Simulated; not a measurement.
# How long does HSE06 take for RbKI2?

The system is a crystal of composition RbKI2. A run at the HSE06 level (4 atoms, 4×4×4 k mesh) finished in 94 s, on 4 threads of an Arm Neoverse N1. Every run below took under five minutes.

Cell: 4 atoms, space group R-3m, edges of 8.881 Å, angles of 33.5°, 47.48 Å³ per atom. Single points with forces and stress, run with an electronic-structure code. Settings: no spin polarisation.
- PBE (plane waves to 420 eV with PAW; 6×6×6 mesh; also bands on a path): 6.9 s on 2 threads of an Arm Neoverse V1; gap 3.88 eV, pressure 0.4 GPa, largest force 0.006 eV/Å
- PBEsol (plane waves to 420 eV with PAW; 4×4×4 mesh): 2.7 s on 4 threads of an Arm Neoverse N1; gap 3.74 eV, pressure −0.4 GPa, largest force 0.013 eV/Å
- r²SCAN (plane waves to 500 eV with PAW; 6×6×6 mesh; also bands on a path): 17 s on 2 threads of an Arm Neoverse V1; gap 4.50 eV, pressure 0.0 GPa, largest force 0.001 eV/Å
- HSE06 (plane waves to 420 eV with PAW; 4×4×4 mesh): 94 s on 4 threads of an Arm Neoverse N1; gap 4.87 eV, pressure 0.2 GPa, largest force 0.010 eV/Å

On like hardware and at like settings, HSE06 took about 35 times as long as PBEsol. No ratio to PBEsol is drawn for r²SCAN, since the runs differ in hardware and settings. From PBEsol to HSE06 the gap goes from 3.74 to 4.87 eV.

Starting cell: 4 atoms, space group R-3m, edges of 10.601 Å, angles of 29.4°, 63.34 Å³ per atom. Relaxation of cell and atoms, run with an electronic-structure code. Further output: fields on a grid. Settings: plane waves to 500 eV with PAW; a 6×6×6 k mesh; no spin polarisation. r²SCAN+rVV10 took 2.1 min on 2 threads of an AMD EPYC 7R13 (Zen 3). Result: relaxed volume 61.93 Å³/atom, gap 2.41 eV.

The HSE06 run was launched with `dft run input.yaml --threads 4 --pin off --max-ram 3686MiB --backend cpu --events-out ev --progress --plain --runs-dir out`.

Times are wall-clock times, each measured once on a shared host, where other jobs can slow it. The times of the program are those of a development build of December 2026. Gaps are read on the k mesh, which can miss the band edges. Results belong to these settings; their convergence is not shown here.
